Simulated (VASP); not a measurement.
# Sn4As4 at 2 levels of theory: results, times and hardware

The system is a slab of composition Sn4As4. A run at the r²SCAN level (8 atoms, 9×9×1 k mesh) finished in 16 min in VASP, with 1 MPI rank on an AMD EPYC (Zen 5).

Cell: 8 atoms, edges of 4.066, 4.066 and 24.625 Å, angles of 90°. Single point with forces and stress, computed with VASP 6.6.1. Settings: plane waves to 440 eV with PAW (As, Sn_d); a 9×9×1 k mesh; no spin polarisation. r²SCAN took 16 min with 1 MPI rank on an AMD EPYC (Zen 5). Result: no gap, largest force 0.009 eV/Å.

The time of r²SCAN includes a first step with PBE, which took 4.6 min.

Another structure of this composition: 8 atoms, edges of 4.017, 4.017 and 31.480 Å, angles of 90°, 90° and 120°. Single point with forces, stress and fields on a grid, run with VASP 6.6.1. Settings: plane waves to 400 eV with PAW (As, Sn_d); a 15×15×1 k mesh; no spin polarisation. PBE took 9.9 min with 1 MPI rank on an AMD EPYC (Zen 5). Result: no gap, largest force 1.594 eV/Å.

The forces show that the atoms are well away from equilibrium.

Each step of the r²SCAN run was launched with `mpirun -np 1 vasp_std > vasp.out`.

Each time is the wall time of a single run on a shared host, where other jobs can slow it. Results belong to these settings; their convergence is not shown here.
